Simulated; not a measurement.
# GaPS4 at 2 levels of theory: results, times and hardware

The system is a crystal of composition GaPS4. A run at the r²SCAN level (18 atoms, 6×6×2 k mesh) took 21 min, on 1 thread of an Arm Neoverse V1.

Cell: 18 atoms, space group P6_422, edges of 6.428, 6.428 and 14.353 Å, angles of 90°, 90° and 120°, 28.53 Å³ per atom. Single points, computed with an electronic-structure code. Settings: a 6×6×2 k mesh; no spin polarisation. Hardware for each run: 1 thread of an Arm Neoverse V1.

| Method | Basis | Gap (eV) | Pressure (GPa) | Largest force (eV/Å) | Wall time | Notes |
| --- | --- | --- | --- | --- | --- | --- |
| PBE | PAW, 420 eV | 0.95 | – | – | 4.3 min | started from an earlier run; also analysis of states |
| r²SCAN | PAW, 500 eV | 1.30 | −1.7 | 0.258 | 21 min | also forces, stress, bands on a path, DOS, populations and fields on a grid |

No ratio is drawn from the two times, since the runs differ in settings.

The r²SCAN run was launched with `dft run input.yaml --threads 1 --pin off --max-ram 2560MiB --backend cpu --events-out ev --progress --plain --runs-dir out`.

Each time is the wall time of a single run on a shared host, where other jobs can slow it. The times of the program are those of a development build of December 2026. Gaps are read on the k mesh, which can miss the band edges. Results belong to these settings; their convergence is not shown here.
